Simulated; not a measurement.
# The cost of calculations on CH5LiSi

CH5LiSi (SMILES [Li][SiH2]C) has 8 atoms, and is taken here as neutral and with spin multiplicity 3, which need not be its ground state. A run at the PBE0/def2-TZVPD level (142 basis functions) took 14 s, on 1 thread of an Arm Neoverse V1. Every run below took under a minute.

Neighbour distances: Si–C 1.93 Å, Li–Si 2.49 Å, Si–H 1.51 Å, C–H 1.10 Å. Single point, computed with an electronic-structure code. Settings: def2-TZVPD (142 functions); unrestricted. PBE0 took 14 s on 1 thread of an Arm Neoverse V1. Result: energy −337.84304 hartree.

Another geometry was used too. Neighbour distances: Si–C 1.92 Å, Li–Si 2.44 Å, Si–H 1.49 Å, C–H 1.09 Å. Single point, computed with an electronic-structure code. Settings: def2-SVP (66 functions); unrestricted; no search from other starts. r²SCAN-D4 took 3.9 s on 1 thread of an Arm Neoverse V1. Result: energy −337.81916 hartree.

The PBE0/def2-TZVPD run was launched with `dft run input.yaml --threads 1 --pin off --max-ram 2610MiB --events-out events.jsonl --progress --plain --runs-dir runs`.

Each time is the wall time of a single run on a shared host, where other jobs can slow it. The times of the program are those of a development build of December 2026. Unless noted, its times include a search for a lower state from other starts. Results belong to these settings; their convergence is not shown here.
